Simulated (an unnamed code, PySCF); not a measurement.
The cost of calculations on C4H9B

C4H9B (SMILES BC1CCC1) has 14 atoms, and is taken here as neutral and with spin multiplicity 1. An NMR calculation at the B3LYP/pcSseg-1 level (130 basis functions) took 8.3 s in PySCF, on 1 thread of an Arm Neoverse V2.

Neighbour distances: C–C 1.54 to 1.55 Å, B–C 1.55 Å, C–H 1.10 to 1.11 Å, B–H 1.21 Å. NMR calculations, run with PySCF 2.14.0 (with in-house routines). Settings: pcSseg-1 (130 functions); density fitting. Each one ran with 1 thread of an Arm Neoverse V2.

Method  Mean C shielding (ppm)  Mean H shielding (ppm)  HOMO–LUMO gap (eV)  Wall time
BLYP    141.1                   28.00                   4.62                12 s
PBE     146.6                   27.76                   4.57                12 s
B3LYP   147.3                   28.12                   6.48                8.3 s
B97-2   153.0                   28.13                   6.70                8.3 s
PBE0    153.6                   27.96                   6.91                8.1 s

On like hardware and at like settings, PBE0 took about 0.65 times as long as PBE. A ratio under one can come from fewer iterations or a quieter host.

Another geometry was used too. Neighbour distances: C–C 1.53 to 1.56 Å, B–C 1.57 Å, C–H 1.09 Å, B–H 1.17 Å. Single point, computed with the unnamed code. Settings: def2-SVP (115 functions); no search from other starts. r²SCAN-D4 result: energy −182.37196 hartree.

The r²SCAN-D4/def2-SVP run was launched with:
    dft run input.yaml --threads 2 --pin off --max-ram 4350MiB --events-out events.jsonl --progress --plain --runs-dir runs

Times are wall-clock times, each measured once on a shared host, where other jobs can slow it. The unnamed code was a development build of December 2026. Results belong to these settings; their convergence is not shown here.
